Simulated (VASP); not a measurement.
The cost of calculations on LuAs2O4Cl

The system is a periodic cell of composition LuAs2O4Cl. A run at the r²SCAN level (8 atoms, 5×5×2 shifted k mesh) took 7.9 min in VASP, with 1 MPI rank on an Intel Xeon Platinum 8375C (Ice Lake). Every run below took under ten minutes.

Cell: 8 atoms, space group P1, edges of 3.752, 3.697 and 8.483 Å, angles of 91.3°, 91.7° and 90.8°, 14.70 Å³ per atom. Single points with forces and stress, run with VASP 6.6.1. Settings: a 5×5×2 shifted k mesh; no spin polarisation. Each one ran with 1 MPI rank on an Intel Xeon Platinum 8375C (Ice Lake).

Method  Basis                        Gap (eV)  Pressure (GPa)  Largest force (eV/Å)  Wall time
PBE     PAW (As, Cl, Lu, O), 600 eV  0.56      −3.7            3.248                 3.2 min
r²SCAN  PAW (As, Cl, Lu, O), 660 eV  0.88      −7.5            3.421                 7.9 min

No ratio is drawn from the two times, since the runs differ in settings. The forces show that the atoms are well away from equilibrium. The time of r²SCAN includes a first step with PBE, which took 2.9 min.

Each step of the r²SCAN run was launched with:
    mpirun -np 1 vasp_std > vasp.out

Each time is the wall time of a single run on a host shared with other jobs, which makes it rough. Gaps are read on the k mesh, which can miss the band edges. The results hold for the settings shown, and need not be converged.
